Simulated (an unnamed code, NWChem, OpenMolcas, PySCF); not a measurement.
Timings for BH2O2F: PBE, CCSD(T) and more

BH2O2F has 6 atoms, and is taken here with a charge of −1 and with spin multiplicity 2. A run at the CCSD(T)/def2-SVPD level (105 basis functions) took 4.7 min in the unnamed code, on 1 thread of an Arm Neoverse N1.

Neighbour distances: B–F 1.33 Å, B–O 1.35 to 1.36 Å, O–H 0.96 Å. Single points, run with the unnamed code. Settings: def2-SVPD (105 functions); unrestricted. Each run used 1 thread of an Arm Neoverse N1.

Method   Energy (hartree)  Correlation energy (hartree)  Wall time  Notes
PBE      −276.01304        –                             21 s
revPBE   −276.20815        –                             23 s
r²SCAN   −276.16346        –                             42 s
HF       −274.94658        –                             9.3 s
B3LYP    −276.30890        –                             25 s
PBE0     −276.01101        –                             29 s
ωB97M-V  −276.21357        –                             3.5 min
MP2      −275.62367        −0.67709                      9.0 s      4 frozen orbitals
CCSD(T)  −275.65570        −0.70912                      4.7 min    4 frozen orbitals

No ratio to PBE is drawn for the higher levels, because of different settings or searches for a lower state. The highest filled level lies above zero in at least one run, where the extra charge is then held only by the finite basis. MP2 gives 95 % of the correlation energy of CCSD(T).

The geometry is the same as above. Single points, run with PySCF 2.14.0. Settings: def2-SVPD (105 functions); unrestricted. Each one ran with 1 thread of an Arm Neoverse V1.

Method  Energy (hartree)  Notes
PBE     −276.01304
r²SCAN  −276.16347
B3LYP   −276.30890
B2PLYP  −276.07771        4 frozen orbitals

The highest filled level lies above zero in at least one run, where the extra charge is then held only by the finite basis.

The geometry is the same as above. Single points, computed with OpenMolcas 26.06. Settings: def2-SVPD (105 functions); unrestricted. Hardware for each run: 1 thread of an Arm Neoverse V2.

Method  Energy (hartree)
PBE     −276.01304
r²SCAN  −276.16346
HF      −274.94658
PBE0    −276.01101

The highest filled level lies above zero in at least one run, where the extra charge is then held only by the finite basis.

The geometry is the same as above. Single points, run with NWChem 7.3.0. Settings: def2-SVPD (105 functions); unrestricted. Hardware for each run: 1 thread of an AMD EPYC 7R43 (Zen 3).

Method  Energy (hartree)  Correlation energy (hartree)  Notes
SVWN5   −274.33591        –
HF      −274.94658        –
PBE0    −276.01101        –
MP2     −275.62367        −0.67709                      4 frozen orbitals

The highest filled level lies above zero in at least one run, where the extra charge is then held only by the finite basis.

The CCSD(T) run was launched with:
    dft run run.yaml --threads 1 --pin off --max-ram 3480MiB --events-out events.jsonl --progress --plain --runs-dir runs

Times are wall-clock times, each measured once on a shared host, where other jobs can slow it. The unnamed code was a development build of December 2026, and later builds may differ in speed. Unless noted, its times include a search for a lower state from other starts. The results hold for the settings shown, and need not be converged.
